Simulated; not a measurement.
# How long does r²SCAN take for EuHg2Cd?

The system is a crystal of composition EuHg2Cd. A relaxation of cell and atoms at the r²SCAN level (4 atoms, 12×12×12 k mesh) needed 2.6 min, on 1 thread of an AMD EPYC 9R14 (Zen 4). Every run below took under five minutes.

Starting cell: 4 atoms, space group Fm-3m, edges of 5.212 Å, angles of 60°, 25.03 Å³ per atom. Relaxations of cell and atoms, run with an electronic-structure code. Further output: populations. Settings: a 12×12×12 k mesh; spin-polarised.

| Method | Basis | Relaxed volume (Å³/atom) | Gap (eV) | Net moment (μB) | Wall time | Hardware |
| --- | --- | --- | --- | --- | --- | --- |
| PBE | PAW, 420 eV | 25.58 | none | 7.05 | 1.9 min | 1 thread, Intel Xeon Platinum 8488C (Sapphire Rapids) |
| r²SCAN | PAW, 500 eV | 24.68 | none | 7.12 | 2.6 min | 1 thread, AMD EPYC 9R14 (Zen 4) |

No ratio is drawn from the two times, since the runs differ in hardware and settings.

The r²SCAN run was launched with `dft run input.yaml --threads 1 --pin off --max-ram 2560MiB --backend cpu --events-out ev --progress --plain --runs-dir out`.

Times are wall-clock times, each measured once on a host shared with other jobs, which makes it rough. The program was a development build of December 2026, and later builds may differ in speed. With spin, its times can include a search for a lower state. Some runs may not have reached the lowest state. Results belong to these settings; their convergence is not shown here.
